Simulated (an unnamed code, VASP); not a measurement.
# What PBEsol and r²SCAN cost for Sr8HfZr7O24

The system is a periodic cell of composition Sr8HfZr7O24. A run at the r²SCAN level (40 atoms, 1×1×1 shifted k mesh) needed 23 min in VASP, with 1 MPI rank on an AMD EPYC 9R45 (Zen 5).

Cell: 40 atoms, space group P-1, edges of 8.171 Å, angles of 90°, 13.64 Å³ per atom. Single points with forces and stress, computed with VASP 6.6.1. Settings: plane waves to 520 eV with PAW (Hf_pv, O, Sr_sv, Zr_sv); a 1×1×1 shifted k mesh; no spin polarisation; symmetry off. Hardware for each run: 1 MPI rank on an AMD EPYC 9R45 (Zen 5).
- PBEsol: 8.2 min; gap 4.34 eV, pressure 0.4 GPa, largest force 0.177 eV/Å
- r²SCAN: 23 min; gap 4.91 eV, pressure 2.8 GPa, largest force 0.276 eV/Å

With matching settings and hardware, r²SCAN took about 2.8 times as long as PBEsol. The gap is 0.57 eV wider with r²SCAN than with PBEsol. The time of r²SCAN includes a first step with PBE, which took 7.5 min.

The cell is the same as above. Single point with forces, populations and analysis of states, computed with the unnamed code. Settings: plane waves to 500 eV with PAW; a 1×1×1 shifted k mesh; no spin polarisation; symmetry off. r²SCAN result: gap 4.96 eV, largest force 0.085 eV/Å.

Each step of the r²SCAN (VASP) run was launched with `mpirun -np 1 vasp_std > vasp.out`.

Each time is the wall time of a single run on a shared host, where other jobs can slow it. Gaps are read on the k mesh, which can miss the band edges. The 1×1×1 mesh is coarse, and a denser one would cost more. Results belong to these settings; their convergence is not shown here.
